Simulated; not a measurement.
# How long does CCSD(T) take for C3H12O7Ti2?

C3H12O7Ti2 has 24 atoms, and is taken here as neutral and with spin multiplicity 1. A run at the CCSD(T)/def2-SVP level (242 basis functions) took 9.4 s, on one NVIDIA H100 GPU and 4 threads of an AMD EPYC 7R13 (Zen 3).

Neighbour distances include: Ti–Ti 3.13 Å, Ti–O 1.77 to 1.81 Å, C–O 1.38 to 1.40 Å, Ti–H 2.38 Å. Single points, computed with an electronic-structure code. Hardware for each run: one NVIDIA H100 GPU and 4 threads of an AMD EPYC 7R13 (Zen 3).

| Method | Basis | Energy (hartree) | Dipole (D) | Wall time | Notes |
| --- | --- | --- | --- | --- | --- |
| LDA | def2-TZVPP | −2338.87664 | 1.59 | 2.8 s | also forces |
| PBE-D4 | def2-TZVPP | −2346.66431 | 1.51 | 3.3 s | also forces |
| B97M-V | def2-TZVPP | −2347.18983 | 1.45 | 5.2 s | also forces |
| r²SCAN-D4 | def2-TZVPP | −2347.41604 | 1.51 | 3.5 s | also forces |
| B3LYP-D4 | def2-TZVPP | −2347.85181 | 1.53 | 3.6 s | also forces |
| PBE0-D4 | def2-TZVPP | −2346.66420 | 1.50 | 3.4 s | also forces |
| ωB97M-V | def2-TZVPP | −2347.41172 | 1.48 | 5.7 s | also forces |
| B2PLYP | def2-TZVPP | −2347.00200 | – | 4.7 s |  |
| MP2 | def2-TZVPP | −2345.19814 | – | 3.1 s |  |
| CCSD(T) | def2-SVP (242 functions) | −2343.61028 | – | 9.4 s |  |

No ratio to PBE-D4/def2-TZVPP is drawn for the higher levels, because of different settings or a GPU on a shared host.

Each time is the wall time of a single run on a shared host, where other jobs can slow it. Other jobs may have used the GPU too. The program was a development build of December 2026, and later builds may differ in speed. Unless noted, its times include a search for a lower state from other starts. Results belong to these settings; their convergence is not shown here.
